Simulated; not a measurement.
# SnTe2 at 3 levels of theory: results, times and hardware

SnTe2 has 3 atoms, and is taken here with a charge of −1 and with spin multiplicity 2. A run at the PBE0-D4/def2-TZVPD level (174 basis functions) finished in 5.5 s, on 4 threads of an Arm Neoverse V2, building on an earlier run.

Neighbour distances: Te–Te 2.86 Å, Sn–Te 2.78 Å. Single points, run with an electronic-structure code. Settings: def2-TZVPD (174 functions); unrestricted; no search from other starts; core potential; started from an earlier run. Each run used 4 threads of an Arm Neoverse V2.
- PBE-D4: 7.5 s; energy −750.50384 hartree
- r²SCAN-D4: 8.0 s; energy −750.80114 hartree
- PBE0-D4: 5.5 s; energy −750.54377 hartree

No ratio to PBE-D4 is drawn for r²SCAN-D4 or PBE0-D4, because of a start from an earlier run. The highest filled level lies above zero in at least one run, where the extra charge is then held only by the finite basis.

The PBE0-D4 run was launched with `dft run in.yaml --threads 4 --pin off --events-out ev --progress --plain --max-ram 3916MiB`.

Times are wall-clock times, each measured once on a host shared with other jobs, which makes it rough. The program was a development build of December 2026, and later builds may differ in speed. Results belong to these settings; their convergence is not shown here.
